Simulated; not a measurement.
GeSbH4S at 3 levels of theory: results, times and hardware

GeSbH4S (SMILES [SH][SbH][GeH2-]) has 7 atoms, and is taken here with a charge of −1 and with spin multiplicity 1. A run at the CCSD(T)/def2-SVPD level (129 basis functions) needed 33 s, on 2 threads of an Arm Neoverse V1. Every run below took under a minute.

Neighbour distances include: Ge–Sb 2.74 Å, Sb–S 2.55 Å, Sb–H 1.74 Å, Ge–H 1.61 to 1.62 Å. Single points, computed with an electronic-structure code. Settings: core potential. Each one ran with 2 threads of an Arm Neoverse V1.

Method   Basis                        Energy (hartree)  Correlation energy (hartree)  Wall time  Notes
MP2      def2-TZVPPD (229 functions)  −2715.35286       −0.80792                      8.1 s      18 frozen orbitals
CCSD(T)  def2-SVPD (129 functions)    −2714.72055       −0.58083                      33 s       18 frozen orbitals

No cost ratio is given, since the runs differ in settings.

Another geometry was used too. Neighbour distances include: Ge–Sb 2.64 Å, Sb–S 2.49 Å, Sb–H 1.78 Å, Ge–H 1.64 to 1.65 Å. Single point, run with an electronic-structure code. Settings: def2-SVPD (129 functions); no search from other starts; core potential. r²SCAN-D4 took 3.3 s on 2 threads of an Arm Neoverse V1. Result: energy −2717.59705 hartree.

The CCSD(T)/def2-SVPD run was launched with:
    dft run input.yaml --threads 2 --pin off --max-ram 4350MiB --events-out events.jsonl --progress --plain --runs-dir runs

Each time is the wall time of a single run on a shared host, where other jobs can slow it. The times of the program are those of a development build of December 2026. Unless noted, its times include a search for a lower state from other starts. Results belong to these settings; their convergence is not shown here.
